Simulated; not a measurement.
# How long does HSE06 take for B63N63Cl?

The system is a supercell of composition B63N63Cl. A run at the HSE06 level (127 atoms, 1×1×1 shifted k mesh) needed 63 s, on one NVIDIA H100 GPU and 4 threads of an AMD EPYC 7R13 (Zen 3), building on an earlier run. Every run below took under five minutes.

Cell: 127 atoms, edges of 9.953, 9.953 and 12.991 Å, angles of 90°, 90° and 120°, 8.78 Å³ per atom. Single points with forces, computed with an electronic-structure code. Settings: spin-polarised; total moment held. Hardware for each run: one NVIDIA H100 GPU and 4 threads of an AMD EPYC 7R13 (Zen 3).

| Method | Basis | k mesh | Gap (eV) | Largest force (eV/Å) | Net moment (μB) | Wall time | Notes |
| --- | --- | --- | --- | --- | --- | --- | --- |
| PBE | PAW (an earlier set), 420 eV | 2×2×2 shifted | 1.09 | 0.075 | 1.00 | 23 s | started from an earlier run; also populations, field gradients and analysis of states |
| r²SCAN | PAW (an earlier set), 500 eV | 1×1×1 shifted | 1.43 | 0.209 | 1.00 | 8.0 s |  |
| HSE06 | PAW (an earlier set), 420 eV | 1×1×1 shifted | 2.17 | 0.291 | 1.00 | 63 s | started from an earlier run; also populations, field gradients and analysis of states |

No ratio to PBE is drawn for r²SCAN or HSE06, since the runs differ in settings.

Each time is the wall time of a single run on a host shared with other jobs, which makes it rough. Other jobs may have used the GPU too. The times of the program are those of a development build of December 2026. With spin, its times can include a search for a lower state. Gaps lie between the cell's highest filled and lowest empty level on the k mesh. The 1×1×1 mesh is coarse, and a denser one would cost more. Results belong to these settings; their convergence is not shown here.
